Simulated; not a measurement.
# The cost of calculations on C2H7In

C2H7In has 10 atoms, and is taken here as neutral and with spin multiplicity 1. A run at the CCSD(T)/def2-TZVPP level (210 basis functions) took 68 s, on 4 threads of an Arm Neoverse V1.

Neighbour distances: In–C 2.52 Å, In–H 1.99 Å, C–H 1.09 to 1.10 Å. The geometry comes from a search for a transition state. Single points, computed with an electronic-structure code. Settings: core potential. Each one ran with 4 threads of an Arm Neoverse V1.

| Method | Basis | Energy (hartree) | Correlation energy (hartree) | HOMO–LUMO gap (eV) | Wall time | Notes |
| --- | --- | --- | --- | --- | --- | --- |
| BLYP-D4 | def2-TZVPP (210 functions) | −270.44435 | – | – | 1.9 s |  |
| PBE-D4 | def2-TZVPP (210 functions) | −270.41366 | – | – | 1.5 s |  |
| B97M-V | def2-TZVPP (210 functions) | −270.52214 | – | – | 7.0 s |  |
| r²SCAN-D4 | def2-TZVPP (210 functions) | −270.54054 | – | – | 3.2 s |  |
| B3LYP-D4 | def2-TZVPP (210 functions) | −270.61171 | – | – | 2.0 s |  |
| PBE0-D4 | def2-TZVPP (210 functions) | −270.42090 | – | 4.32 | 2.0 s |  |
| ωB97M-V | def2-TZVPP (210 functions) | −270.39915 | – | – | 6.5 s |  |
| PBE-QIDH | def2-TZVPP (210 functions) | −270.19411 | – | – | 3.9 s | 6 frozen orbitals |
| MP2 | def2-QZVPP (406 functions) | −269.85577 | −0.89999 | – | 14 s | 6 frozen orbitals |
| RPA@PBE | def2-TZVPP (210 functions) | −270.00005 | −1.08747 | – | 5.5 s | 6 frozen orbitals |
| CCSD(T) | def2-TZVPP (210 functions) | −269.68604 | −0.73559 | – | 68 s | 6 frozen orbitals |

With matching settings and hardware, PBE-QIDH/def2-TZVPP took about 2.6 times as long as PBE-D4/def2-TZVPP, RPA@PBE/def2-TZVPP about 3.7 times and CCSD(T)/def2-TZVPP about 45 times. No ratio to PBE-D4/def2-TZVPP is drawn for MP2/def2-QZVPP, since the runs differ in settings.

The CCSD(T)/def2-TZVPP run was launched with `dft run in.yaml --threads 4 --pin off --events-out ev --progress --plain --max-ram 9574MiB`.

Each time is the wall time of a single run on a shared host, where other jobs can slow it. The program was a development build of December 2026, and later builds may differ in speed. Unless noted, its times include a search for a lower state from other starts. Results belong to these settings; their convergence is not shown here.
